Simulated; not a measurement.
# What PBE and PBE0 cost for C45H29N9

C45H29N9 has 83 atoms, and is taken here with a charge of +1 and with spin multiplicity 2. A run at the PBE0-D4/def2-SVP level (901 basis functions) finished in 28 s, on one NVIDIA H100 GPU and 4 threads of an AMD EPYC 7R13 (Zen 3). Every run below took under a minute.

Neighbour distances: C–N 1.33 to 1.35 Å, C–C 1.39 to 1.48 Å, C–H 1.10 to 1.11 Å. Single points, run with an electronic-structure code. Settings: def2-SVP (901 functions); unrestricted; no search from other starts; density fitting. Hardware for each run: one NVIDIA H100 GPU and 4 threads of an AMD EPYC 7R13 (Zen 3).

| Method | Energy (hartree) | Wall time | Notes |
| --- | --- | --- | --- |
| PBE-D4 | −2220.65518 | 22 s | started from an earlier run |
| PBE0-D4 | −2220.74905 | 28 s |  |

No ratio is drawn from the two times, since the runs differ in settings.

The PBE0-D4 run was launched with `dft run in.yaml --threads 4 --pin off --events-out ev --progress --plain --max-ram 46080MiB --backend cuda --devices 0, --max-vram 37GiB`.

Times are wall-clock times, each measured once on a shared host, where other jobs can slow it. Other jobs may have used the GPU too. The times of the program are those of a development build of December 2026. The results hold for the settings shown, and need not be converged.
